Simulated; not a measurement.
# The cost of calculations on Y31HfN32

The system is a supercell of composition Y31HfN32 with a charge of +1 per cell. A run at the HSE06 level (64 atoms, 1×1×1 shifted k mesh) took 16 s, on one NVIDIA GB200 GPU and 8 threads of an Arm Neoverse V2. Every run below took under a minute.

Cell: 64 atoms, edges of 9.713 Å, angles of 90°, 14.32 Å³ per atom. Single points with forces, populations and analysis of states, run with an electronic-structure code. Settings: a 1×1×1 shifted k mesh; no spin polarisation; symmetry off. Each run used one NVIDIA GB200 GPU and 8 threads of an Arm Neoverse V2.
- r²SCAN (plane waves to 500 eV with PAW): 3.4 s; gap 1.93 eV, largest force 0.042 eV/Å
- HSE06 (plane waves to 420 eV with PAW): 16 s; gap 2.57 eV, largest force 0.050 eV/Å

No ratio is drawn from the two times, since the runs differ in settings.

The HSE06 run was launched with `dft run in.yaml --threads 8 --pin off --max-ram 118750MiB --runs-dir r --events-out ev --progress --plain --backend cuda --devices 0, --max-vram 170GiB`.

Times are wall-clock times, each measured once on a shared host, where other jobs can slow it. Other jobs may have used the GPU too. The times of the program are those of a development build of December 2026. Gaps lie between the cell's highest filled and lowest empty level on the k mesh. Results belong to these settings; their convergence is not shown here.
